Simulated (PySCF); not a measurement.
# Timings for CH5P: HF, CCSD(T) and more

CH5P (SMILES [CH2-][PH3]) has 7 atoms, and is taken here with a charge of −1 and with spin multiplicity 2. A run at the CCSD(T)/ma-def2-TZVP level (106 basis functions) needed 4.9 min in PySCF, on 1 thread of an Arm Neoverse N1.

Neighbour distances: C–P 1.88 Å, P–H 1.43 to 1.67 Å, C–H 1.11 Å. Single points, computed with PySCF 2.14.0 (with in-house routines). Settings: ma-def2-TZVP (106 functions); unrestricted. Hardware for each run: 1 thread of an Arm Neoverse N1.
- HF (density fitting): 1.3 s; energy −381.38990 hartree
- ωB97X-D3(BJ) (density fitting): 6.9 s; energy −382.41635 hartree
- MP2 (6 frozen orbitals): 5.9 s; energy −381.73862 hartree, correlation energy −0.34869 hartree
- CCSD(T) (6 frozen orbitals): 4.9 min; energy −381.79688 hartree, correlation energy −0.40694 hartree

At the same numerical settings on the same kind of machine, CCSD(T) took about 50 times as long as MP2. MP2 gives 86 % of the correlation energy of CCSD(T).

Times are wall-clock times, each measured once on a shared host, where other jobs can slow it. Results belong to these settings; their convergence is not shown here.
